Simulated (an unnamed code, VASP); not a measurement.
The cost of calculations on RbLiBr2

The system is a crystal of composition RbLiBr2. A run at the G₀W₀@PBE level (4 atoms, 4×4×2 k mesh) took 15 min in the unnamed code, on 2 threads of an Intel Xeon at 2.5 GHz (Skylake/Cascade Lake).

Cell: 4 atoms, space group P4/mmm, edges of 4.580, 4.580 and 6.464 Å, angles of 90°, 33.90 Å³ per atom. Single points, run with the unnamed code. Settings: no spin polarisation.

Method      Basis        k mesh  Gap (eV)  Pressure (GPa)  Wall time  Hardware                                                 Notes
PBE         PAW, 420 eV  6×6×4   3.66      0.4             2.3 s      2 threads, Arm Neoverse V2                               also forces, stress and bands on a path
r²SCAN      PAW, 500 eV  6×6×4   4.36      0.0             6.2 s      2 threads, Arm Neoverse V2                               also forces, stress and bands on a path
HSE06       PAW, 420 eV  4×4×2   4.80      0.2             19 s       4 threads, Arm Neoverse V2                               also forces, stress and bands on a path
G₀W₀@HSE06  PAW, 420 eV  4×4×2   6.56      –               18 min     2 threads, Intel Xeon at 2.5 GHz (Skylake/Cascade Lake)  510 empty bands; screening to 140 eV; contour deformation
G₀W₀@LDA    PAW, 420 eV  4×4×2   5.83      –               7.2 min    2 threads, Intel Xeon at 2.5 GHz (Skylake/Cascade Lake)  510 empty bands; screening to 140 eV; contour deformation
G₀W₀@PBE    PAW, 420 eV  4×4×2   5.96      –               15 min     2 threads, Intel Xeon at 2.5 GHz (Skylake/Cascade Lake)  510 empty bands; screening to 140 eV; plasmon pole

No ratio to PBE is drawn for the higher levels, since the runs differ in hardware or settings. The 6.56 eV of G₀W₀@HSE06 is a quasiparticle gap; its starting point has 4.80 eV.

The cell is the same as above. Single points, computed with VASP 6.6.1. Settings: no spin polarisation.

Method    Basis                                 k mesh  Gap (eV)  Pressure (GPa)  Hardware                                                 Notes
PBE       PAW (Br, Li_sv, Rb_sv), 520 eV        4×4×4   3.66      –               1 MPI rank, Intel Xeon Platinum 8488C (Sapphire Rapids)  also forces and stress
HSE06     PAW (Br, Li_sv, Rb_sv), 650 eV        4×4×2   4.80      0.2             1 MPI rank, Intel Xeon Platinum 8375C (Ice Lake)         also forces and stress
G₀W₀@PBE  PAW (Br_GW, Li_GW, Rb_sv_GW), 500 eV  2×2×2   5.92      –               1 MPI rank, Intel Xeon Platinum 8488C (Sapphire Rapids)  367 bands; screening to 100 eV; PRECFOCK = Fast

The 5.92 eV of G₀W₀@PBE is a quasiparticle gap; its starting point has 3.65 eV.

The G₀W₀@PBE (unnamed code) run was launched with:
    dft run input.yaml --threads 2 --pin off --max-ram 3686MiB --backend cpu --events-out ev --progress --plain --runs-dir out

Each time is the wall time of a single run on a host shared with other jobs, which makes it rough. The unnamed code was a development build of December 2026, and later builds may differ in speed. Gaps are read on the k mesh, which can miss the band edges. Results belong to these settings; their convergence is not shown here.
